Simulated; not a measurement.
# How long does CCSD(T) take for CH5AlN?

CH5AlN has 8 atoms, and is taken here with a charge of +1 and with spin multiplicity 1. A run at the CCSD(T)/def2-TZVPP level (174 basis functions) took 14 s, on 2 threads of an Arm Neoverse V2. Every run below took under a minute.

Neighbour distances include: Al–N 1.85 Å, Al–C 1.89 Å, C–N 1.29 Å, Al–H 1.55 Å. No bond of normal length joins CH3AlN and H2, which come within 2.08 Å. Single points, run with an electronic-structure code. Settings: def2-TZVPP (174 functions). Hardware for each run: 2 threads of an Arm Neoverse V2.
- PBE-D4: 1.2 s; energy −337.75637 hartree
- r²SCAN-D4: 2.5 s; energy −337.93139 hartree
- B3LYP-D4: 1.6 s; energy −338.05013 hartree
- PBE0-D4: 1.6 s; energy −337.78604 hartree, HOMO–LUMO gap 6.71 eV
- ωB97M-V: 5.5 s; energy −337.95251 hartree
- CCSD(T) (7 frozen orbitals): 14 s; energy −337.38546 hartree, correlation energy −0.49191 hartree

On like hardware and at like settings, r²SCAN-D4 took about 2.0 times as long as PBE-D4, ωB97M-V about 4.4 times and CCSD(T) about 11 times.

The CCSD(T) run was launched with `dft run in.yaml --threads 2 --pin off --events-out ev --progress --plain --max-ram 4352MiB`.

Each time is the wall time of a single run on a host shared with other jobs, which makes it rough. The times of the program are those of a development build of December 2026. Unless noted, its times include a search for a lower state from other starts. The results hold for the settings shown, and need not be converged.
